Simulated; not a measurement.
# How long does CCSD(T) take for NaMgPH2?

NaMgPH2 (SMILES [Na-]1[Mg][PH2+]1) has 5 atoms, and is taken here as neutral and with spin multiplicity 1. A run at the CCSD(T)/def2-TZVPP level (134 basis functions) finished in 29 s, on 1 thread of an Arm Neoverse V2. Every run below took under a minute.

Neighbour distances: Mg–P 2.79 Å, Na–P 2.77 Å, Na–Mg 2.69 Å, P–H 1.36 Å. Single points, computed with an electronic-structure code. Hardware for each run: 1 thread of an Arm Neoverse V2.
- r²SCAN-D4 (def2-SVP, 61 functions; no search from other starts): 1.7 s; energy −704.58526 hartree
- HF (STO-3G, 29 functions): 0.10 s; energy −694.86378 hartree

No ratio is drawn from the two times, since the runs differ in settings.

Another geometry was used too. Neighbour distances: Mg–P 2.93 Å, Na–P 2.69 Å, Na–Mg 3.54 Å, P–H 1.43 Å. Single point, computed with an electronic-structure code. Settings: def2-TZVPP (134 functions). CCSD(T) (7 frozen orbitals) took 29 s on 1 thread of an Arm Neoverse V2. Result: energy −703.95745 hartree, correlation energy −0.58930 hartree.

The CCSD(T)/def2-TZVPP run was launched with `dft run input.yaml --threads 1 --pin off --max-ram 2610MiB --events-out events.jsonl --progress --plain --runs-dir runs`.

Each time is the wall time of a single run on a host shared with other jobs, which makes it rough. The times of the program are those of a development build of December 2026. Unless noted, its times include a search for a lower state from other starts. Results belong to these settings; their convergence is not shown here.
